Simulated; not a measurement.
# In15CO24 at 4 levels of theory: results, times and hardware

The system is a supercell of composition In15CO24. A run at the HSE06 level (40 atoms, 1×1×1 shifted k mesh) finished in 2.5 min, on 8 threads of an Arm Neoverse V2, building on an earlier run. Every run below took under five minutes.

Cell: 40 atoms, edges of 8.910 Å, angles of 109.5°, 13.61 Å³ per atom. Single points with forces, computed with an electronic-structure code. Settings: a 1×1×1 shifted k mesh; spin-polarised; total moment held. Hardware for each run: 8 threads of an Arm Neoverse V2.
- LDA (plane waves to 420 eV with PAW (an earlier set)): 9.4 s; gap 0.13 eV, largest force 0.642 eV/Å, net moment 1.00 μB
- PBE (plane waves to 550 eV with PAW (an earlier set)): 14 s; gap 0.21 eV, largest force 0.019 eV/Å, net moment 1.00 μB
- r²SCAN (plane waves to 500 eV with PAW (an earlier set)): 20 s; gap 0.36 eV, largest force 0.610 eV/Å, net moment 1.00 μB
- HSE06 (plane waves to 420 eV with PAW (an earlier set); started from an earlier run; also populations, field gradients and analysis of states): 2.5 min; gap 0.80 eV, largest force 1.225 eV/Å, net moment 1.00 μB

No ratio to PBE is drawn for r²SCAN or HSE06, since the runs differ in settings. From LDA to HSE06 the gap goes from 0.13 to 0.80 eV. At one k point in this cell, the results of HSE06 may be off.

The HSE06 run was launched with `dft run input.yaml --threads 8 --pin off --max-ram 18841MiB --backend cpu --events-out ev --progress --plain --runs-dir out`.

Each time is the wall time of a single run on a host shared with other jobs, which makes it rough. The program was a development build of December 2026, and later builds may differ in speed. With spin, its times can include a search for a lower state. Gaps lie between the cell's highest filled and lowest empty level on the k mesh. The 1×1×1 mesh is coarse, and a denser one would cost more. The results hold for the settings shown, and need not be converged.
